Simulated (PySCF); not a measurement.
# Timings for C2H2BrFSi: PBE, G₀W₀@PBE0 and more

C2H2BrFSi (SMILES C#C[SiH](F)Br) has 7 atoms, and is taken here as neutral and with spin multiplicity 1. A run at the G₀W₀@PBE0/def2-SVPD level (144 basis functions) finished in 44 s in PySCF, on 1 thread of an Arm Neoverse V2. Every run below took under a minute.

Neighbour distances include: Si–Br 2.20 Å, Si–F 1.62 Å, Si–C 1.82 Å, C–C 1.22 Å. NMR calculations, run with PySCF 2.14.0 (with in-house routines). Settings: pcSseg-2 (242 functions); density fitting. Hardware for each run: 1 thread of an Arm Neoverse V1.
- BP86: 33 s; mean C shielding 84.4 ppm, mean H shielding 27.01 ppm, HOMO–LUMO gap 5.44 eV
- PBE: 33 s; mean C shielding 84.0 ppm, mean H shielding 26.97 ppm, HOMO–LUMO gap 5.42 eV
- B3LYP: 28 s; mean C shielding 83.8 ppm, mean H shielding 27.31 ppm, HOMO–LUMO gap 7.12 eV
- BHandHLYP: 28 s; mean C shielding 87.1 ppm, mean H shielding 27.42 ppm, HOMO–LUMO gap 9.66 eV
- PBE0: 28 s; mean C shielding 86.7 ppm, mean H shielding 27.13 ppm, HOMO–LUMO gap 7.58 eV

With matching settings and hardware, PBE0 took about 0.85 times as long as PBE. A ratio under one can come from fewer iterations or a quieter host.

Another geometry was used too. Neighbour distances include: Si–Br 2.21 Å, Si–F 1.60 Å, Si–C 1.84 Å, C–C 1.20 Å. Single point, computed with PySCF 2.14.0. Settings: def2-SVPD (144 functions). G₀W₀@PBE0 took 44 s on 1 thread of an Arm Neoverse V2. Result: HOMO–LUMO gap 11.71 eV.

The GW gap is that between quasiparticle levels.

The G₀W₀@PBE0/def2-SVPD run was launched with `OMP_NUM_THREADS=1 python input.py`.

Times are wall-clock times, each measured once on a shared host, where other jobs can slow it. Results belong to these settings; their convergence is not shown here.
